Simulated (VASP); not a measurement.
LiUPH8O10 at 2 levels of theory: results, times and hardware

The system is a periodic cell of composition LiUPH8O10. A run at the r²SCAN level (42 atoms, 3×3×3 k mesh) finished in 36 min in VASP, with 4 MPI ranks on an Intel Xeon Platinum 8375C (Ice Lake).

Cell: 42 atoms, space group P4/n, edges of 6.955, 6.955 and 9.139 Å, angles of 90°, 10.53 Å³ per atom. Single points with forces, stress and field gradients, run with VASP 6.6.1. Settings: a 3×3×3 k mesh.

Method   Basis                            Gap (eV)  Pressure (GPa)  Largest force (eV/Å)  Wall time  Hardware                                                  Notes
PBE+SOC  PAW (H, Li_sv, O, P, U), 650 eV  –         0.7             0.527                 20 min     8 MPI ranks, Intel Xeon Platinum 8488C (Sapphire Rapids)  noncollinear spin; also populations
r²SCAN   PAW (H, Li_sv, O, P, U), 800 eV  2.83      −2.9            0.710                 36 min     4 MPI ranks, Intel Xeon Platinum 8375C (Ice Lake)         no spin polarisation

No ratio is drawn from the two times, since the runs differ in hardware and settings. The forces show that the atoms are well away from equilibrium. The time of r²SCAN includes a first step with PBE, which took 9.4 min. A busy host probably lengthened the run of PBE+SOC.

Each step of the r²SCAN run was launched with:
    mpirun -np 4 vasp_std > vasp.out

Each time is the wall time of a single run on a shared host, where other jobs can slow it. Gaps are read on the k mesh, which can miss the band edges. Some runs may not have reached the lowest state. Results belong to these settings; their convergence is not shown here.
